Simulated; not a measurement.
# The cost of calculations on Hg2O2

Hg2O2 has 4 atoms, and is taken here with a charge of −1 and with spin multiplicity 2. A run at the PBE0-D4/def2-TZVPD level (172 basis functions) needed 3.9 s, on 4 threads of an AMD EPYC 9R45 (Zen 5), building on an earlier run. Every run below took under ten seconds.

Neighbour distances: Hg–O 2.24 Å, O–O 1.59 Å. Single points, computed with an electronic-structure code. Settings: def2-TZVPD (172 functions); unrestricted; no search from other starts; core potential; started from an earlier run. Each one ran with 4 threads of an AMD EPYC 9R45 (Zen 5).
- PBE-D4: 2.6 s; energy −457.34203 hartree
- r²SCAN-D4: 6.0 s; energy −457.47128 hartree
- PBE0-D4: 3.9 s; energy −457.22681 hartree

No ratio to PBE-D4 is drawn for r²SCAN-D4 or PBE0-D4, because of a start from an earlier run. The highest filled level lies above zero in at least one run, where the extra charge is then held only by the finite basis.

The PBE0-D4 run was launched with `dft run in.yaml --threads 4 --pin off --events-out ev --progress --plain --max-ram 3916MiB`.

Times are wall-clock times, each measured once on a shared host, where other jobs can slow it. The times of the program are those of a development build of December 2026. The results hold for the settings shown, and need not be converged.
